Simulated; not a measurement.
# The cost of calculations on CH7MgNSn

CH7MgNSn has 11 atoms, and is taken here as neutral and with spin multiplicity 1. A run at the r²SCAN-D4/def2-SVP level (107 basis functions) needed 2.4 s, on 2 threads of an Arm Neoverse V1. Every run below took under ten seconds.

Neighbour distances include: Mg–Sn 2.81 Å, Sn–C 2.30 Å, C–N 1.46 Å, Sn–H 2.05 to 2.06 Å. Single points, run with an electronic-structure code. Each one ran with 2 threads of an Arm Neoverse V1.
- r²SCAN-D4 (def2-SVP, 107 functions; no search from other starts; core potential): 2.4 s; energy −511.24670 hartree
- HF (STO-3G, 53 functions): 0.42 s; energy −6255.53122 hartree

No ratio is drawn from the two times, since the runs differ in settings.

The r²SCAN-D4/def2-SVP run was launched with `dft run input.yaml --threads 2 --pin off --max-ram 4350MiB --events-out events.jsonl --progress --plain --runs-dir runs`.

Times are wall-clock times, each measured once on a shared host, where other jobs can slow it. The program was a development build of December 2026, and later builds may differ in speed. Unless noted, its times include a search for a lower state from other starts. Results belong to these settings; their convergence is not shown here.
